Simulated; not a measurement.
# Ga2H2 at 10 levels of theory: results, times and hardware

Ga2H2 has 4 atoms, and is taken here with a charge of +1 and with spin multiplicity 2. A run at the CCSD(T)/def2-TZVPP level (124 basis functions) took 25 s, on 4 threads of an Arm Neoverse V1, building on an earlier run. Every run below took under a minute.

Neighbour distances: Ga–Ga 2.57 Å, Ga–H 1.58 Å. Single points, computed with an electronic-structure code. Settings: unrestricted; started from an earlier run. Each run used 4 threads of an Arm Neoverse V1.

| Method | Basis | Energy (hartree) | Correlation energy (hartree) | Wall time | Notes |
| --- | --- | --- | --- | --- | --- |
| LDA | def2-TZVP (108 functions) | −3844.50945 | – | 0.60 s | no search from other starts |
| PBE-D4 | def2-TZVP (108 functions) | −3850.01179 | – | 1.0 s | no search from other starts |
| r²SCAN-D4 | def2-TZVP (108 functions) | −3850.56751 | – | 2.8 s | no search from other starts |
| HF | def2-TZVP (108 functions) | −3847.38736 | – | 0.80 s | no search from other starts |
| HSE06-D4 | def2-TZVP (108 functions) | −3850.08668 | – | 1.6 s | no search from other starts |
| PBE0-D4 | def2-TZVP (108 functions) | −3850.08734 | – | 2.7 s | also forces |
| r²SCANh-D4 | def2-TZVP (108 functions) | −3850.54573 | – | 3.0 s | no search from other starts |
| MP2 | def2-TZVP (108 functions) | −3847.77333 | −0.38597 | 0.90 s | 18 frozen orbitals; no search from other starts |
| RPA@PBE | def2-TZVP (108 functions) | −3847.96515 | −0.63737 | 1.4 s | 18 frozen orbitals; no search from other starts |
| CCSD(T) | def2-TZVPP (124 functions) | −3847.80624 | −0.41856 | 25 s | 18 frozen orbitals; no search from other starts |

No ratio to PBE-D4/def2-TZVP is drawn for the higher levels, because of different settings or a start from an earlier run.

The CCSD(T)/def2-TZVPP run was launched with `dft run in.yaml --threads 4 --pin off --events-out ev --progress --plain --max-ram 3916MiB`.

Each time is the wall time of a single run on a host shared with other jobs, which makes it rough. The times of the program are those of a development build of December 2026. Unless noted, its times include a search for a lower state from other starts. Results belong to these settings; their convergence is not shown here.
